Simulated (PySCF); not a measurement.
# Timings for C9H19NSSi2: CAM-B3LYP and PBE0

C9H19NSSi2 (SMILES C[Si](C)(C)c1cnc([Si](C)(C)C)s1) has 32 atoms, and is taken here as neutral and with spin multiplicity 1. An NMR calculation at the PBE0/6-31G* level (232 basis functions) took 83 s in PySCF, on 1 thread of an Arm Neoverse V1. Every run below took under five minutes.

Neighbour distances include: C–S 1.73 to 1.76 Å, Si–C 1.88 to 1.91 Å, C–N 1.29 to 1.35 Å, C–C 1.37 Å. NMR calculation with field gradients, run with PySCF 2.14.0 (with in-house routines). Settings: 6-31G* (232 functions); density fitting. PBE0 took 83 s on 1 thread of an Arm Neoverse V1. Result: mean C shielding 146.1 ppm, mean H shielding 31.71 ppm, HOMO–LUMO gap 6.02 eV.

Another geometry was used too. Neighbour distances include: C–S 1.73 to 1.74 Å, Si–C 1.88 to 1.92 Å, C–N 1.31 to 1.35 Å, C–C 1.37 Å. NMR calculation, run with PySCF 2.14.0 (with in-house routines). Settings: 6-31G* (232 functions); density fitting. CAM-B3LYP took 2.1 min on 1 thread of an Arm Neoverse V1. Result: mean C shielding 142.8 ppm, mean H shielding 31.49 ppm, HOMO–LUMO gap 8.31 eV.

Times are wall-clock times, each measured once on a shared host, where other jobs can slow it. Results belong to these settings; their convergence is not shown here.
